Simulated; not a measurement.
C2H3AuBrN at 11 levels of theory: results, times and hardware

C2H3AuBrN has 8 atoms, and is taken here as neutral and with spin multiplicity 1. A run at the CCSD(T)/def2-SVP level (121 basis functions) needed 24 s, on 4 threads of an Arm Neoverse V2, building on an earlier run.

Neighbour distances include: Au–Br 2.38 Å, Au–N 1.98 Å, C–N 1.17 Å, C–C 1.45 Å. Single points, run with an electronic-structure code. Settings: no search from other starts; core potential; started from an earlier run. Hardware for each run: 4 threads of an Arm Neoverse V2.

Method      Basis                      Energy (hartree)  Correlation energy (hartree)  HOMO–LUMO gap (eV)  Dipole (D)  Wall time  Notes
PBE-D4      def2-TZVP (199 functions)  −2842.27436       –                             3.59                –           1.9 s
revPBE-D4   def2-TZVP (199 functions)  −2842.62397       –                             3.60                –           1.9 s
B97M-V      def2-TZVP (199 functions)  −2842.28986       –                             4.07                –           8.5 s
r²SCAN-D4   def2-TZVP (199 functions)  −2842.74576       –                             3.99                10.48       4.5 s      also forces
HSE06-D4    def2-TZVP (199 functions)  −2842.31482       –                             4.82                –           3.2 s
PBE0-D4     def2-TZVP (199 functions)  −2842.31820       –                             5.58                –           3.1 s
r²SCAN0-D4  def2-TZVP (199 functions)  −2842.66169       –                             5.86                –           5.0 s
B2PLYP      def2-TZVP (199 functions)  −2842.08902       –                             –                   –           5.5 s      12 frozen orbitals
MP2         def2-TZVP (199 functions)  −2840.48344       −1.22899                      –                   –           2.8 s      12 frozen orbitals
RPA@PBE     def2-TZVP (199 functions)  −2840.94508       −1.76581                      –                   –           4.9 s      12 frozen orbitals
CCSD(T)     def2-SVP (121 functions)   −2839.82985       −1.05030                      –                   –           24 s       12 frozen orbitals

No ratio to PBE-D4/def2-TZVP is drawn for the higher levels, because of different settings or a start from an earlier run.

The CCSD(T)/def2-SVP run was launched with:
    dft run in.yaml --threads 4 --pin off --events-out ev --progress --plain --max-ram 3916MiB

Each time is the wall time of a single run on a shared host, where other jobs can slow it. The times of the program are those of a development build of December 2026. The results hold for the settings shown, and need not be converged.
